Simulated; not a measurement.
# LiAu4Se4O12Cl4 at 2 levels of theory: results, times and hardware

The system is a periodic cell of composition LiAu4Se4O12Cl4. A run at the r²SCAN level (25 atoms, 7×4×3 k mesh) took 21 min, on 2 threads of an Arm Neoverse N1.

Cell: 25 atoms, space group P1, edges of 4.785, 10.096 and 10.914 Å, angles of 82°, 87.1° and 87.2°, 20.84 Å³ per atom. Single points with forces, stress, populations and field gradients, computed with an electronic-structure code. Settings: no spin polarisation. Each one ran with 2 threads of an Arm Neoverse N1.

| Method | Basis | k mesh | Gap (eV) | Pressure (GPa) | Largest force (eV/Å) | Wall time | Notes |
| --- | --- | --- | --- | --- | --- | --- | --- |
| PBE | PAW, 420 eV | 6×3×3 | none | −0.7 | 0.248 | 8.1 min | also fields on a grid |
| r²SCAN | PAW, 500 eV | 7×4×3 | none | −3.8 | 1.119 | 21 min |  |

No cost ratio is given, since the runs differ in settings.

The r²SCAN run was launched with `dft run input.yaml --threads 2 --pin off --max-ram 5120MiB --backend cpu --events-out ev --progress --plain --runs-dir out`.

Times are wall-clock times, each measured once on a host shared with other jobs, which makes it rough. The times of the program are those of a development build of December 2026. The results hold for the settings shown, and need not be converged.
